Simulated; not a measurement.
# Timings for C2H4Cl2: ωB97X and ωB97X-V

C2H4Cl2 (SMILES ClCCCl) has 8 atoms, and is taken here as neutral and with spin multiplicity 3, which need not be its ground state. A run at the ωB97X-V/def2-mTZVPP level (112 basis functions) finished in 75 s, on 4 threads of an Arm Neoverse V1.

Neighbour distances: C–Cl 1.78 Å, C–C 1.50 Å, C–H 1.09 Å. Single points, run with an electronic-structure code. Settings: unrestricted. Each run used 4 threads of an Arm Neoverse V1.
- ωB97X (6-31++G**, 104 functions; density fitting): 21 s; energy −998.71270 hartree
- ωB97X-V (def2-mTZVPP, 112 functions; also forces): 75 s; energy −998.64297 hartree, dipole 2.22 D

No cost ratio is given, since the runs differ in settings.

The ωB97X-V/def2-mTZVPP run was launched with `dft run in.yaml --threads 4 --pin off --events-out ev --progress --plain --max-ram 10444MiB`.

Times are wall-clock times, each measured once on a host shared with other jobs, which makes it rough. The program was a development build of December 2026, and later builds may differ in speed. Unless noted, its times include a search for a lower state from other starts. The results hold for the settings shown, and need not be converged.
